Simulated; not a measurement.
How long does CCSD(T) take for Mg2HF?

Mg2HF has 4 atoms, and is taken here as neutral and with spin multiplicity 1. A run at the CCSD(T)/def2-TZVPP level (109 basis functions) needed 13 s, on 2 threads of an Arm Neoverse V1. Every run below took under a minute.

Neighbour distances: F–H 0.93 Å. No bond of normal length joins HF, Mg and Mg, which come within 2.78 Å. Single points, run with an electronic-structure code. Settings: def2-TZVPP (109 functions). Each one ran with 2 threads of an Arm Neoverse V1.

Method     Energy (hartree)  Correlation energy (hartree)  HOMO–LUMO gap (eV)  Wall time  Notes
PBE-D4     −500.29393        –                             –                   0.90 s
r²SCAN-D4  −500.52201        –                             –                   2.0 s
B3LYP-D4   −500.68611        –                             –                   1.1 s
PBE0-D4    −500.32680        –                             3.34                1.0 s
ωB97M-V    −500.58298        –                             –                   4.4 s
CCSD(T)    −499.96311        −0.69175                      –                   13 s       3 frozen orbitals

On like hardware and at like settings, ωB97M-V took about 2.2 times as long as r²SCAN-D4, and CCSD(T) about 6.5 times.

The CCSD(T) run was launched with:
    dft run in.yaml --threads 2 --pin off --events-out ev --progress --plain --max-ram 4352MiB

Times are wall-clock times, each measured once on a host shared with other jobs, which makes it rough. The program was a development build of December 2026, and later builds may differ in speed. Unless noted, its times include a search for a lower state from other starts. The results hold for the settings shown, and need not be converged.
